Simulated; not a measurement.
# Al31P33: results and run times by method

The system is a supercell of composition Al31P33 with a charge of +1 per cell. A run at the HSE06 level (64 atoms, 1×1×1 shifted k mesh) took 19 s, on one NVIDIA GB200 GPU and 8 threads of an Arm Neoverse V2.

Cell: 64 atoms, edges of 10.940 Å, angles of 90°, 20.46 Å³ per atom. Single point with forces, populations and analysis of states, computed with an electronic-structure code. Settings: plane waves to 420 eV with PAW; a 1×1×1 shifted k mesh; spin-polarised; symmetry off. HSE06 took 19 s on one NVIDIA GB200 GPU and 8 threads of an Arm Neoverse V2. Result: largest force 0.054 eV/Å.

At one k point in this cell, the results of HSE06 may be off.

Starting cell: 64 atoms, edges of 10.940 Å, angles of 90°, 20.46 Å³ per atom. Its atoms' positions may differ from those above. Relaxation of the atoms, computed with an electronic-structure code. Further output: populations. Settings: plane waves to 420 eV with PAW; a 1×1×1 shifted k mesh; spin-polarised; symmetry off. PBEsol took 4.2 s on one NVIDIA GB200 GPU and 8 threads of an Arm Neoverse V2. Result: gap 0.22 eV, net moment 1.00 μB.

The HSE06 run was launched with `dft run in.yaml --threads 8 --pin off --max-ram 118750MiB --runs-dir r --events-out ev --progress --plain --backend cuda --devices 0, --max-vram 170GiB`.

Times are wall-clock times, each measured once on a shared host, where other jobs can slow it. Other jobs may have used the GPU too. The times of the program are those of a development build of December 2026. With spin, its times can include a search for a lower state. Gaps lie between the cell's highest filled and lowest empty level on the k mesh. Results belong to these settings; their convergence is not shown here.
